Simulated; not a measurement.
# SrIF at 2 levels of theory: results, times and hardware

The system is a crystal of composition SrIF. A relaxation of cell and atoms at the r²SCAN+rVV10 level (6 atoms, 6×6×4 k mesh) needed 50 s, on 2 threads of an Arm Neoverse V2. Every run below took under five minutes.

Starting cell: 6 atoms, space group P6_3/mmc, edges of 4.861, 4.861 and 7.404 Å, angles of 90°, 90° and 120°, 25.26 Å³ per atom. Relaxation of cell and atoms, run with an electronic-structure code. Further output: fields on a grid. Settings: plane waves to 500 eV with PAW; a 6×6×4 k mesh; no spin polarisation. r²SCAN+rVV10 took 50 s on 2 threads of an Arm Neoverse V2. Result: relaxed volume 25.76 Å³/atom, gap 2.24 eV.

Starting cell: 6 atoms, space group P1, edges of 4.200, 4.187 and 10.006 Å, angles of 89.4°, 90.4° and 120.4°, 25.30 Å³ per atom. Relaxation of cell and atoms, run with an electronic-structure code. Further output: fields on a grid. Settings: plane waves to 420 eV with PAW; a 6×6×2 k mesh; no spin polarisation. PBEsol took 1.9 min on 2 threads of an Arm Neoverse V1. Result: relaxed volume 25.31 Å³/atom, gap 3.59 eV.

The r²SCAN+rVV10 run was launched with `dft run input.yaml --threads 2 --pin off --max-ram 2211MiB --backend cpu --events-out ev --progress --plain --runs-dir out`.

Times are wall-clock times, each measured once on a host shared with other jobs, which makes it rough. The program was a development build of December 2026, and later builds may differ in speed. Gaps are read on the k mesh, which can miss the band edges. Results belong to these settings; their convergence is not shown here.
